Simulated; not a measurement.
# What PBE and HSE06 cost for In4P3N

The system is a crystal of composition In4P3N. A run at the HSE06 level (8 atoms, 6×6×2 k mesh) needed 3.2 min, on 4 threads of an Arm Neoverse V2. Every run below took under five minutes.

Cell: 8 atoms, space group P3m1, edges of 4.020, 4.020 and 13.194 Å, angles of 90°, 90° and 120°, 23.08 Å³ per atom. Single points with forces, stress and bands on a path, computed with an electronic-structure code. Settings: no spin polarisation. Hardware for each run: 4 threads of an Arm Neoverse V2.
- PBE (plane waves to 420 eV with PAW; 12×12×2 mesh): 15 s; no gap, pressure 2.0 GPa, largest force 0.107 eV/Å
- r²SCAN (plane waves to 500 eV with PAW; 12×12×2 mesh; also fields on a grid): 21 s; no gap, pressure 0.0 GPa, largest force 0.026 eV/Å
- HSE06 (plane waves to 420 eV with PAW; 6×6×2 mesh): 3.2 min; no gap, pressure −0.4 GPa, largest force 0.075 eV/Å

No ratio to PBE is drawn for r²SCAN or HSE06, since the runs differ in settings.

Starting cell: 8 atoms, space group P3m1, edges of 4.059, 4.059 and 13.313 Å, angles of 90°, 90° and 120°, 23.74 Å³ per atom. Relaxation of cell and atoms, run with an electronic-structure code. Further output: fields on a grid. Settings: plane waves to 500 eV with PAW; a 6×6×2 k mesh; no spin polarisation. r²SCAN took 40 s on 4 threads of an Arm Neoverse V2. Result: relaxed volume 23.08 Å³/atom, no gap.

The HSE06 run was launched with `dft run input.yaml --threads 4 --pin off --max-ram 6451MiB --backend cpu --events-out ev --progress --plain --runs-dir out`.

Each time is the wall time of a single run on a shared host, where other jobs can slow it. The program was a development build of December 2026, and later builds may differ in speed. Results belong to these settings; their convergence is not shown here.
